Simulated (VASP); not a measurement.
CoSb2O4: results and run times by method

The system is a crystal of composition CoSb2O4. A run at the r²SCAN level (7 atoms, 6×6×10 k mesh) needed 23 min in VASP, with 1 MPI rank on an Intel Xeon (Emerald Rapids).

Cell: 7 atoms, space group P-42m, edges of 5.690, 5.690 and 3.412 Å, angles of 90°, 15.78 Å³ per atom. Single points with forces, stress and populations, run with VASP 6.6.1. Settings: a 6×6×10 k mesh; spin-polarised.

Method  Basis                    Gap (eV)  Pressure (GPa)  Largest force (eV/Å)  Net moment (μB)  Wall time  Hardware
PBE     PAW (Co, O, Sb), 600 eV  none      −0.7            0.050                 3.13             8.4 min    1 MPI rank, AMD EPYC (Zen 5)
r²SCAN  PAW (Co, O, Sb), 660 eV  none      −4.1            0.290                 3.15             23 min     1 MPI rank, Intel Xeon (Emerald Rapids)

No ratio is drawn from the two times, since the runs differ in hardware and settings. The time of r²SCAN includes a first step with PBE, which took 8.6 min.

Each step of the r²SCAN run was launched with:
    mpirun -np 1 vasp_std > vasp.out

Each time is the wall time of a single run on a host shared with other jobs, which makes it rough. The results hold for the settings shown, and need not be converged.
